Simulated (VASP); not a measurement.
Zr2MoCSeSO2: results and run times by method

The system is an interface cell of composition Zr2MoCSeSO2. A run at the r²SCAN+rVV10 level (8 atoms, 12×12×1 k mesh) needed 34 min in VASP, with 1 MPI rank on an AMD EPYC (Zen 5).

Cell: 8 atoms, edges of 3.266, 3.266 and 26.000 Å, angles of 90°, 90° and 120°. Single points with forces and stress, run with VASP 6.6.1. Settings: a 12×12×1 k mesh; no spin polarisation. Each run used 1 MPI rank on an AMD EPYC (Zen 5).

Method        Basis                                    Gap (eV)  Largest force (eV/Å)  Wall time
PBEsol        PAW (C, Mo_sv, O, S, Se, Zr_sv), 520 eV  0.77      0.217                 8.0 min
r²SCAN+rVV10  PAW (C, Mo_sv, O, S, Se, Zr_sv), 580 eV  1.15      0.065                 34 min

No cost ratio is given, since the runs differ in settings. The time of r²SCAN+rVV10 includes a first step with PBE, which took 11 min.

Each step of the r²SCAN+rVV10 run was launched with:
    mpirun -np 1 vasp_std > vasp.out

Each time is the wall time of a single run on a host shared with other jobs, which makes it rough. Gaps lie between the cell's highest filled and lowest empty level on the k mesh. The results hold for the settings shown, and need not be converged.
